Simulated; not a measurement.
# Timings for CH3BBrMg: HF and r²SCAN

CH3BBrMg has 7 atoms, and is taken here as neutral and with spin multiplicity 2. A run at the r²SCAN-D4/def2-SVP level (93 basis functions) needed 4.2 s, on 2 threads of an Arm Neoverse V1. Every run below took under ten seconds.

Neighbour distances include: Mg–Br 2.87 Å, C–Br 1.96 Å, Mg–C 2.39 Å, Mg–B 2.46 Å. Single points, run with an electronic-structure code. Settings: unrestricted. Each run used 2 threads of an Arm Neoverse V1.

| Method | Basis | Energy (hartree) | Wall time | Notes |
| --- | --- | --- | --- | --- |
| r²SCAN-D4 | def2-SVP (93 functions) | −2838.45346 | 4.2 s | no search from other starts |
| HF | STO-3G (40 functions) | −2805.24804 | 0.33 s |  |

No cost ratio is given, since the runs differ in settings.

The r²SCAN-D4/def2-SVP run was launched with `dft run input.yaml --threads 2 --pin off --max-ram 4350MiB --events-out events.jsonl --progress --plain --runs-dir runs`.

Times are wall-clock times, each measured once on a shared host, where other jobs can slow it. The times of the program are those of a development build of December 2026. Unless noted, its times include a search for a lower state from other starts. Results belong to these settings; their convergence is not shown here.
